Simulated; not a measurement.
Timings for C6H18O4Si2: PBE, CCSD(T) and more

C6H18O4Si2 has 30 atoms, and is taken here as neutral and with spin multiplicity 1. A run at the CCSD(T)/def2-TZVP level (472 basis functions) needed 1.7 min, on one NVIDIA H100 GPU and 4 threads of an AMD EPYC 7R13 (Zen 3). Every run below took under five minutes.

Neighbour distances include: Si–O 1.64 to 1.67 Å, C–O 1.41 Å, C–C 1.51 Å, Si–H 1.49 Å. Single points, computed with an electronic-structure code. Each one ran with one NVIDIA H100 GPU and 4 threads of an AMD EPYC 7R13 (Zen 3).

Method     Basis                      Energy (hartree)  Dipole (D)  Wall time  Notes
LDA        def2-TZVPP                 −1113.10324       0.92        5.9 s      also forces
PBE-D4     def2-TZVPP                 −1118.88892       0.92        5.3 s      also forces
B97M-V     def2-TZVPP                 −1119.60473       1.04        8.4 s      also forces
r²SCAN-D4  def2-TZVPP                 −1119.49532       0.96        6.6 s      also forces
B3LYP-D4   def2-TZVPP                 −1119.93537       0.93        6.3 s      also forces
PBE0-D4    def2-TZVPP                 −1118.99171       0.92        5.0 s      also forces
ωB97M-V    def2-TZVPP                 −1119.57299       0.95        7.2 s      also forces
PBE-QIDH   def2-TZVPP                 −1118.73756       –           5.1 s
MP2        def2-TZVPP                 −1117.72982       –           4.8 s
CCSD(T)    def2-TZVP (472 functions)  −1117.86191       –           1.7 min

No ratio to PBE-D4/def2-TZVPP is drawn for the higher levels, because of different settings or a GPU on a shared host.

Times are wall-clock times, each measured once on a shared host, where other jobs can slow it. Other jobs may have used the GPU too. The program was a development build of December 2026, and later builds may differ in speed. Unless noted, its times include a search for a lower state from other starts. Results belong to these settings; their convergence is not shown here.
